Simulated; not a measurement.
# The cost of calculations on CH2F2S

CH2F2S (SMILES F.[H][C-]=[S+]F) has 6 atoms, and is taken here as neutral and with spin multiplicity 1. A run at the r²SCAN-D4/def2-SVP level (70 basis functions) took 2.0 s, on 1 thread of an Arm Neoverse V2. Every run below took under ten seconds.

Neighbour distances: S–F 1.69 Å, C–S 1.57 Å, F–H 0.98 Å, C–H 1.08 Å. No bond of normal length joins CHFS and HF, which come within 1.67 Å. Single points, computed with an electronic-structure code. Hardware for each run: 1 thread of an Arm Neoverse V2.

| Method | Basis | Energy (hartree) | Wall time | Notes |
| --- | --- | --- | --- | --- |
| r²SCAN-D4 | def2-SVP (70 functions) | −636.61885 | 2.0 s | no search from other starts |
| HF | STO-3G (26 functions) | −627.59134 | 0.10 s |  |

No ratio is drawn from the two times, since the runs differ in settings.

The r²SCAN-D4/def2-SVP run was launched with `dft run input.yaml --threads 1 --pin off --max-ram 2610MiB --events-out events.jsonl --progress --plain --runs-dir runs`.

Each time is the wall time of a single run on a shared host, where other jobs can slow it. The times of the program are those of a development build of December 2026. Unless noted, its times include a search for a lower state from other starts. Results belong to these settings; their convergence is not shown here.
